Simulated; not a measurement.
GaAlNH3: results and run times by method

GaAlNH3 has 6 atoms, and is taken here as neutral and with spin multiplicity 1. A run at the r²SCAN-D4/def2-SVP level (79 basis functions) took 0.58 s, on 2 threads of an Intel Xeon 6975P-C (Granite Rapids).

Neighbour distances include: Ga–Al 2.66 Å, Ga–N 2.34 Å, Al–N 1.96 Å, Al–H 1.61 Å. Single points, run with an electronic-structure code. Each run used 2 threads of an Intel Xeon 6975P-C (Granite Rapids).

Method     Basis                    Energy (hartree)  HOMO–LUMO gap (eV)  Wall time  Notes
r²SCAN-D4  def2-SVP (79 functions)  −2223.39284       1.46                0.58 s     no search from other starts
HF         STO-3G (35 functions)    −2195.28766       –                   0.48 s

No ratio is drawn from the two times, since the runs differ in settings.

The r²SCAN-D4/def2-SVP run was launched with:
    dft run input.yaml --threads 2 --pin off --max-ram 4350MiB --events-out events.jsonl --progress --plain --runs-dir runs

Times are wall-clock times, each measured once on a shared host, where other jobs can slow it. The program was a development build of December 2026, and later builds may differ in speed. Unless noted, its times include a search for a lower state from other starts. The results hold for the settings shown, and need not be converged.
